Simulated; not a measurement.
How long does CCSD(T) take for GeSiHOF?

GeSiHOF has 5 atoms, and is taken here as neutral and with spin multiplicity 1. A run at the CCSD(T)/def2-TZVP level (153 basis functions) took 46 s, on 1 thread of an Intel Xeon Platinum 8488C (Sapphire Rapids).

Neighbour distances: Ge–O 1.80 Å, Si–F 1.64 Å, Si–O 1.65 Å, Ge–H 1.61 Å. Single points, computed with an electronic-structure code. Each one ran with 1 thread of an Intel Xeon Platinum 8488C (Sapphire Rapids).

Method   Basis                       Energy (hartree)  Correlation energy (hartree)  HOMO–LUMO gap (eV)  Dipole (D)  Wall time  Notes
PBE0     def2-TZVPD (186 functions)  −2541.76793       –                             4.30                1.90        6.6 s      also forces
CCSD(T)  def2-TZVP (153 functions)   −2540.20436       −0.84805                      –                   –           46 s       16 frozen orbitals

No cost ratio is given, since the runs differ in settings.

Another geometry was used too. Neighbour distances: Ge–O 1.76 Å, Si–F 1.64 Å, Si–O 1.60 Å, Ge–H 1.69 Å. Single point, computed with an electronic-structure code. Settings: def2-SVP (83 functions); no search from other starts. r²SCAN-D4 took 1.4 s on 1 thread of an Intel Xeon Platinum 8488C (Sapphire Rapids). Result: energy −2541.61846 hartree.

The CCSD(T)/def2-TZVP run was launched with:
    dft run input.yaml --threads 1 --pin off --max-ram 2610MiB --events-out events.jsonl --progress --plain --runs-dir runs

Each time is the wall time of a single run on a shared host, where other jobs can slow it. The times of the program are those of a development build of December 2026. Unless noted, its times include a search for a lower state from other starts. The results hold for the settings shown, and need not be converged.
